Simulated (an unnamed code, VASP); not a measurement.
# CaTi6H4O14 at 2 levels of theory: results, times and hardware

The system is a periodic cell of composition CaTi6H4O14. A run at the r²SCAN level (25 atoms, 9×4×4 k mesh) took 11 min in the unnamed code, on 2 threads of an Intel Xeon at 2.5 GHz (Skylake/Cascade Lake).

Cell: 25 atoms, space group P1, edges of 3.824, 8.209 and 9.397 Å, angles of 101.1°, 90.3° and 102.2°, 11.30 Å³ per atom. Single points with forces, stress, populations and field gradients, computed with the unnamed code. Settings: a 9×4×4 k mesh; no spin polarisation. Each run used 2 threads of an Intel Xeon at 2.5 GHz (Skylake/Cascade Lake).
- PBE (plane waves to 420 eV with PAW): 5.3 min; no gap, pressure −1.0 GPa, largest force 0.351 eV/Å
- r²SCAN (plane waves to 500 eV with PAW): 11 min; no gap, pressure −4.8 GPa, largest force 0.528 eV/Å

No ratio is drawn from the two times, since the runs differ in settings.

The cell is the same as above. Single point with forces, stress and field gradients, run with VASP 6.6.1. Settings: plane waves to 520 eV with PAW (Ca_sv, H, O, Ti_sv); a 9×4×4 k mesh; no spin polarisation. r²SCAN result: no gap, pressure −4.0 GPa, largest force 0.392 eV/Å.

The r²SCAN (unnamed code) run was launched with `dft run input.yaml --threads 2 --pin off --max-ram 5120MiB --backend cpu --events-out ev --progress --plain --runs-dir out`.

Each time is the wall time of a single run on a host shared with other jobs, which makes it rough. The times of the unnamed code are those of a development build of December 2026. Results belong to these settings; their convergence is not shown here.
